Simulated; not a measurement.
# Timings for GaBGeH: PBE, CCSDT(Q) and more

GaBGeH has 4 atoms, and is taken here with a charge of +1 and with spin multiplicity 1. A run at the CCSDT(Q)/cc-pVDZ level (73 basis functions) finished in 20 s, on 1 thread of an Intel Xeon at 2.6 GHz.

Neighbour distances: Ga–Ge 2.45 Å, B–Ge 1.90 Å, Ga–B 2.27 Å, B–H 1.19 Å. Single points, run with an electronic-structure code. Settings: cc-pVDZ (73 functions). Each run used 1 thread of an Intel Xeon at 2.6 GHz.

| Method | Energy (hartree) | Correlation energy (hartree) | Wall time | Notes |
| --- | --- | --- | --- | --- |
| PBE | −4026.24435 | – | 17 s | unrestricted |
| revPBE | −4026.59063 | – | 19 s | unrestricted |
| r²SCAN | −4026.84072 | – | 59 s | unrestricted |
| HF | −4023.49190 | – | 16 s | unrestricted |
| B3LYP | −4026.98698 | – | 27 s | unrestricted |
| PBE0 | −4026.33452 | – | 27 s | unrestricted |
| ωB97M-V | −4026.65367 | – | 80 s | unrestricted |
| B2PLYP | −4026.01995 | – | 33 s | 29 frozen orbitals; unrestricted |
| MP2 | −4023.65853 | −0.16663 | 41 s | 29 frozen orbitals; unrestricted; also forces |
| RPA@PBE | −4023.79631 | −0.35886 | 23 s | 29 frozen orbitals; unrestricted |
| MRCISD+Q(8,8) | −4023.71131 | – | 18 s | frozen core |
| CCSD(T) | −4023.70948 | −0.24281 | 3.0 s | 29 frozen orbitals; unrestricted; no search from other starts |
| CCSDT(Q) | −4023.71236 | −0.24569 | 20 s | 29 frozen orbitals |

At the same numerical settings on the same kind of machine, CCSDT(Q) took about 1.1 times as long as MRCISD+Q(8,8). No ratio to MRCISD+Q(8,8) is drawn for CCSD(T), since the runs differ in settings. ⟨S²⟩ of the unrestricted determinant reaches 1.04, against 0.00 for a pure spin state.

The CCSDT(Q) run was launched with `dft run in.yaml --threads 1 --pin off --events-out ev --progress --plain --max-ram 2393MiB`.

Each time is the wall time of a single run on a shared host, where other jobs can slow it. The program was a development build of December 2026, and later builds may differ in speed. Unless noted, its times include a search for a lower state from other starts. The results hold for the settings shown, and need not be converged.
